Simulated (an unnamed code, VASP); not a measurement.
# RhTe at 2 levels of theory: results, times and hardware

The system is a crystal of composition RhTe. A run at the r²SCAN level (2 atoms, 9×9×9 k mesh) needed 45 s in VASP, with 1 MPI rank on an Intel Xeon Platinum 8481C (Sapphire Rapids).

Starting cell: 2 atoms, space group Pm-3m, edges of 3.408 Å, angles of 90°, 19.79 Å³ per atom. Relaxation of cell and atoms, run with the unnamed code. Settings: plane waves to 420 eV with PAW; a 6×6×6 k mesh; no spin polarisation; PBE. Result: relaxed volume 18.78 Å³/atom, no gap.

Another cell: 2 atoms, space group Pm-3m, edges of 3.718 Å, angles of 90°, 25.70 Å³ per atom. Single point with fields on a grid, run with VASP 6.6.1. Settings: plane waves to 550 eV with PAW (Rh_pv, Te); a 9×9×9 k mesh; no spin polarisation. r²SCAN took 45 s with 1 MPI rank on an Intel Xeon Platinum 8481C (Sapphire Rapids). Result: no gap, pressure −18.8 GPa.

The time of r²SCAN includes a first step with PBE, which took 9.9 s.

Each step of the r²SCAN run was launched with `mpirun -np 1 vasp_std > vasp.out`.

Each time is the wall time of a single run on a host shared with other jobs, which makes it rough. Results belong to these settings; their convergence is not shown here.
